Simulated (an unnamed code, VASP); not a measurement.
# Timings for GaB3As4: PBE, HSE06 and more

The system is a crystal of composition GaB3As4. A run at the HSE06 level (8 atoms, 4×4×4 k mesh) finished in 79 s in the unnamed code, on 4 threads of an Intel Xeon Platinum 8488C (Sapphire Rapids).

Cell: 8 atoms, space group P-43m, edges of 5.021 Å, angles of 90°, 15.82 Å³ per atom. Single points with forces, stress and bands on a path, run with the unnamed code. Settings: no spin polarisation. Each one ran with 4 threads of an Intel Xeon Platinum 8488C (Sapphire Rapids).
- PBE (plane waves to 420 eV with PAW; 6×6×6 mesh): 7.5 s; gap 0.53 eV, pressure 2.3 GPa, largest force 0.214 eV/Å
- r²SCAN (plane waves to 500 eV with PAW; 6×6×6 mesh): 7.0 s; gap 0.72 eV, pressure 0.0 GPa, largest force 0.004 eV/Å
- HSE06 (plane waves to 420 eV with PAW; 4×4×4 mesh): 79 s; gap 1.16 eV, pressure −0.5 GPa, largest force 0.148 eV/Å
- PBE0 (plane waves to 420 eV with PAW; 4×4×4 mesh; also fields on a grid): 95 s; gap 1.82 eV, pressure −0.6 GPa, largest force 0.138 eV/Å

No ratio to PBE is drawn for r²SCAN, HSE06 or PBE0, since the runs differ in settings.

Starting cell: 8 atoms, space group P-43m, edges of 5.055 Å, angles of 90°, 16.15 Å³ per atom. Relaxation of cell and atoms, run with VASP 6.6.1. Settings: plane waves to 600 eV with PAW (As, B, Ga_d); a 4×4×4 k mesh; no spin polarisation. r²SCAN result: relaxed volume 15.84 Å³/atom, gap 0.72 eV.

The HSE06 run was launched with `dft run input.yaml --threads 4 --pin off --max-ram 6451MiB --backend cpu --events-out ev --progress --plain --runs-dir out`.

Times are wall-clock times, each measured once on a shared host, where other jobs can slow it. The unnamed code was a development build of December 2026, and later builds may differ in speed. Gaps are read on the k mesh, which can miss the band edges. Results belong to these settings; their convergence is not shown here.
